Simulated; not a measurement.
# Ga2H6O2: results and run times by method

Ga2H6O2 (SMILES [OH2+][GaH2-][O+]=[GaH2-]) has 10 atoms, and is taken here as neutral and with spin multiplicity 1. A run at the CCSD(T)/def2-SVP level (122 basis functions) needed 24 s, on 2 threads of an Arm Neoverse V1.

Neighbour distances: Ga–O 1.77 to 2.13 Å, Ga–H 1.57 Å, O–H 0.97 to 0.99 Å. Single points, computed with an electronic-structure code. Hardware for each run: 2 threads of an Arm Neoverse V1.

| Method | Basis | Energy (hartree) | Correlation energy (hartree) | Wall time | Notes |
| --- | --- | --- | --- | --- | --- |
| MP2 | def2-TZVPP (242 functions) | −4000.80857 | −0.97621 | 8.4 s | 20 frozen orbitals |
| CCSD(T) | def2-SVP (122 functions) | −4000.01159 | −0.86514 | 24 s | 20 frozen orbitals |

No ratio is drawn from the two times, since the runs differ in settings.

Another geometry was used too. Neighbour distances: Ga–O 1.72 to 2.11 Å, Ga–H 1.54 to 1.56 Å, O–H 0.96 to 0.97 Å. Single point, computed with an electronic-structure code. Settings: def2-SVP (122 functions); no search from other starts. r²SCAN-D4 took 2.7 s on 2 threads of an Arm Neoverse V1. Result: energy −4003.09913 hartree, HOMO–LUMO gap 5.14 eV.

The CCSD(T)/def2-SVP run was launched with `dft run input.yaml --threads 2 --pin off --max-ram 5220MiB --events-out events.jsonl --progress --plain --runs-dir runs`.

Times are wall-clock times, each measured once on a host shared with other jobs, which makes it rough. The times of the program are those of a development build of December 2026. Unless noted, its times include a search for a lower state from other starts. Results belong to these settings; their convergence is not shown here.
